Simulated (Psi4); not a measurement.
Timings for InHBr: ωB97M-V, B2PLYP and more

InHBr has 3 atoms, and is taken here with a charge of +1 and with spin multiplicity 1. A run at the B2PLYP/def2-SVPD level (81 basis functions) needed 8.4 s in Psi4, on 1 thread of an AMD EPYC 7R43 (Zen 3). Every run below took under a minute.

Neighbour distances: In–Br 2.51 Å, In–H 1.77 Å. Single points, run with Psi4 1.11. Settings: def2-SVPD (81 functions); core potential. Each one ran with 1 thread of an AMD EPYC 7R43 (Zen 3).

Method     Energy (hartree)  HOMO–LUMO gap (eV)  Wall time  Notes
CAM-B3LYP  −2764.38423       5.51                10 s
ωB97M-V    −2764.08871       7.38                33 s
B2PLYP     −2763.62094       –                   8.4 s      13 frozen orbitals; density fitting for correlation

No ratio to CAM-B3LYP is drawn for B2PLYP, since the runs differ in settings.

The B2PLYP run was launched with:
    psi4 -n 1 calc.in calc.out

Each time is the wall time of a single run on a shared host, where other jobs can slow it. The results hold for the settings shown, and need not be converged.
